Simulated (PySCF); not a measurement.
# C2H5Br at 4 levels of theory: results, times and hardware

C2H5Br (SMILES [Br-].[CH2]C) has 8 atoms, and is taken here with a charge of −1 and with spin multiplicity 2. A run at the B3LYP-D3(BJ)/ma-def2-TZVP level (152 basis functions) needed 7.0 s in PySCF, on 1 thread of an Arm Neoverse V1. Every run below took under ten seconds.

Neighbour distances: C–C 1.48 Å, C–H 1.09 to 1.11 Å. No bond of normal length joins C2H5 and Br, which come within 2.76 Å. Single points, run with PySCF 2.14.0 (with in-house routines). Settings: ma-def2-TZVP (152 functions); unrestricted; density fitting. Each one ran with 1 thread of an Arm Neoverse V1.
- HF: 2.0 s; energy −2651.11636 hartree
- B3LYP-D3(BJ): 7.0 s; energy −2653.47553 hartree
- BHandHLYP: 5.7 s; energy −2653.36965 hartree
- PBE0-D3(BJ): 6.2 s; energy −2653.03093 hartree

No ratio to HF is drawn for B3LYP-D3(BJ), BHandHLYP or PBE0-D3(BJ), because of a very short run.

Times are wall-clock times, each measured once on a shared host, where other jobs can slow it. Results belong to these settings; their convergence is not shown here.
